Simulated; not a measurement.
# How long does r²SCAN take for CH4BMgN?

CH4BMgN (SMILES [MgH][N]1BC1) has 8 atoms, and is taken here as neutral and with spin multiplicity 1. A run at the r²SCAN-D4/def2-SVP level (80 basis functions) finished in 2.4 s, on 2 threads of an Intel Xeon at 2.5 GHz (Skylake/Cascade Lake). Every run below took under ten seconds.

Neighbour distances include: Mg–N 1.88 Å, C–N 1.50 Å, B–N 1.35 Å, B–C 1.54 Å. Single points, run with an electronic-structure code. Each one ran with 2 threads of an Intel Xeon at 2.5 GHz (Skylake/Cascade Lake).

| Method | Basis | Energy (hartree) | HOMO–LUMO gap (eV) | Wall time | Notes |
| --- | --- | --- | --- | --- | --- |
| r²SCAN-D4 | def2-SVP (80 functions) | −319.89591 | 4.17 | 2.4 s | no search from other starts |
| HF | STO-3G (28 functions) | −314.95152 | – | 0.31 s |  |

No ratio is drawn from the two times, since the runs differ in settings.

The r²SCAN-D4/def2-SVP run was launched with `dft run input.yaml --threads 2 --pin off --max-ram 4350MiB --events-out events.jsonl --progress --plain --runs-dir runs`.

Each time is the wall time of a single run on a host shared with other jobs, which makes it rough. The times of the program are those of a development build of December 2026. Unless noted, its times include a search for a lower state from other starts. Results belong to these settings; their convergence is not shown here.
